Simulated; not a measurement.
# CaSi11O23 at 3 levels of theory: results, times and hardware

The system is a supercell of composition CaSi11O23. A run at the HSE06 level (35 atoms, 1×1×1 shifted k mesh) finished in 22 s, on 8 threads of an Arm Neoverse V2, building on an earlier run. Every run below took under a minute.

Cell: 35 atoms, edges of 7.454, 7.454 and 10.042 Å, angles of 70.3°, 70.3° and 71.4°, 13.75 Å³ per atom. Single points with forces, computed with an electronic-structure code. Settings: a 1×1×1 shifted k mesh; no spin polarisation. Hardware for each run: 8 threads of an Arm Neoverse V2.

| Method | Basis | Gap (eV) | Largest force (eV/Å) | Wall time | Notes |
| --- | --- | --- | --- | --- | --- |
| PBE | PAW (an earlier set), 550 eV | 4.45 | 0.021 | 4.1 s |  |
| r²SCAN | PAW (an earlier set), 500 eV | 5.01 | 0.582 | 5.6 s |  |
| HSE06 | PAW (an earlier set), 420 eV | 6.13 | 0.767 | 22 s | started from an earlier run; also populations and analysis of states |

No ratio to PBE is drawn for r²SCAN or HSE06, since the runs differ in settings.

The HSE06 run was launched with `dft run input.yaml --threads 8 --pin off --max-ram 19783MiB --backend cpu --events-out ev --progress --plain --runs-dir out`.

Times are wall-clock times, each measured once on a host shared with other jobs, which makes it rough. The program was a development build of December 2026, and later builds may differ in speed. Gaps lie between the cell's highest filled and lowest empty level on the k mesh. The 1×1×1 mesh is coarse, and a denser one would cost more. The results hold for the settings shown, and need not be converged.
